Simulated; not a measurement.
# C3H5KZn at 4 levels of theory: results, times and hardware

C3H5KZn has 10 atoms, and is taken here as neutral and with spin multiplicity 1. A run at the CCSD(T)/def2-SVP level (122 basis functions) took 37 s, on 2 threads of an Arm Neoverse V1. Every run below took under a minute.

Neighbour distances include: K–Zn 3.18 Å, Zn–C 2.20 Å, K–C 3.05 Å, C–C 1.38 to 1.42 Å. Single points, run with an electronic-structure code. Each run used 2 threads of an Arm Neoverse V1.

| Method | Basis | Energy (hartree) | Correlation energy (hartree) | HOMO–LUMO gap (eV) | Dipole (D) | Wall time | Notes |
| --- | --- | --- | --- | --- | --- | --- | --- |
| PBE0 | def2-TZVPD (243 functions) | −2496.09187 | – | 2.71 | 6.68 | 16 s | also forces |
| MP2 | def2-TZVPP (260 functions) | −2494.98148 | −1.51517 | – | – | 12 s | 13 frozen orbitals |
| CCSD(T) | def2-SVP (122 functions) | −2493.90413 | −0.88684 | – | – | 37 s | 13 frozen orbitals |

No ratio to PBE0/def2-TZVPD is drawn for MP2/def2-TZVPP or CCSD(T)/def2-SVP, since the runs differ in settings.

Another geometry was used too. Neighbour distances include: K–Zn 2.88 Å, Zn–C 2.25 Å, K–C 3.11 Å, C–C 1.37 to 1.41 Å. Single point, run with an electronic-structure code. Settings: def2-SVP (122 functions); no search from other starts. r²SCAN-D4 took 4.8 s on 2 threads of an Arm Neoverse V1. Result: energy −2496.06222 hartree.

The CCSD(T)/def2-SVP run was launched with `dft run input.yaml --threads 2 --pin off --max-ram 4350MiB --events-out events.jsonl --progress --plain --runs-dir runs`.

Each time is the wall time of a single run on a host shared with other jobs, which makes it rough. The program was a development build of December 2026, and later builds may differ in speed. Unless noted, its times include a search for a lower state from other starts. The results hold for the settings shown, and need not be converged.
